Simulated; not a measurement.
# The cost of calculations on TaHCl

TaHCl has 3 atoms, and is taken here with a charge of +1 and with spin multiplicity 3, which need not be its ground state. A run at the CCSD(T)/def2-QZVPP level (181 basis functions) needed 44 s, on one NVIDIA H100 GPU and 2 threads of an AMD EPYC 7R13 (Zen 3). Every run below took under five minutes.

Neighbour distances: Ta–Cl 2.31 Å, Ta–H 1.86 Å. Single points, run with an electronic-structure code. Settings: unrestricted; core potential.

| Method | Basis | Energy (hartree) | Correlation energy (hartree) | Wall time | Hardware | Notes |
| --- | --- | --- | --- | --- | --- | --- |
| PBE | def2-SVP (55 functions) | −517.11309 | – | 10 s | 1 thread, Intel Xeon 6975P-C (Granite Rapids) |  |
| revPBE | def2-SVP (55 functions) | −517.25874 | – | 11 s | 1 thread, Intel Xeon 6975P-C (Granite Rapids) |  |
| r²SCAN | def2-SVP (55 functions) | −517.27624 | – | 30 s | 1 thread, Intel Xeon 6975P-C (Granite Rapids) |  |
| HF | def2-SVP (55 functions) | −516.01729 | – | 1.8 s | 1 thread, Intel Xeon 6975P-C (Granite Rapids) |  |
| B3LYP | def2-SVP (55 functions) | −517.31488 | – | 6.5 s | 1 thread, Intel Xeon 6975P-C (Granite Rapids) |  |
| PBE0 | def2-SVP (55 functions) | −517.11030 | – | 7.0 s | 1 thread, Intel Xeon 6975P-C (Granite Rapids) |  |
| ωB97M-V | def2-SVP (55 functions) | −517.16209 | – | 28 s | 1 thread, Intel Xeon 6975P-C (Granite Rapids) |  |
| B2PLYP | def2-SVP (55 functions) | −516.94346 | – | 8.0 s | 1 thread, Intel Xeon 6975P-C (Granite Rapids) | 9 frozen orbitals |
| RPA@PBE | def2-SVP (55 functions) | −516.36607 | −0.38729 | 12 s | 1 thread, Intel Xeon 6975P-C (Granite Rapids) | 9 frozen orbitals |
| CCSD(T) | def2-SVP (55 functions) | −516.24688 | −0.22959 | 19 s | 1 thread, Intel Xeon 6975P-C (Granite Rapids) | 9 frozen orbitals |
| CCSD(T) | def2-QZVPP (181 functions) | −516.54957 | −0.33300 | 44 s | 1 × NVIDIA H100 + 2 threads, AMD EPYC 7R13 (Zen 3) | 9 frozen orbitals |
| CCSDT(Q) | def2-SVP (55 functions) | −516.24891 | −0.23162 | 66 s | 1 thread, Intel Xeon 6975P-C (Granite Rapids) | 9 frozen orbitals |

No ratio to PBE/def2-SVP is drawn for the higher levels, because of different hardware or settings or searches for a lower state. CCSDT(Q)/def2-SVP lies 2.03 millihartree below CCSD(T)/def2-SVP.

The CCSD(T)/def2-QZVPP run was launched with `dft run in.yaml --threads 2 --pin off --events-out ev --progress --plain --max-ram 24576MiB --backend cuda --devices 0, --max-vram 18GiB`.

Times are wall-clock times, each measured once on a shared host, where other jobs can slow it. Other jobs may have used the GPU too. The times of the program are those of a development build of December 2026. Unless noted, its times include a search for a lower state from other starts. The results hold for the settings shown, and need not be converged.
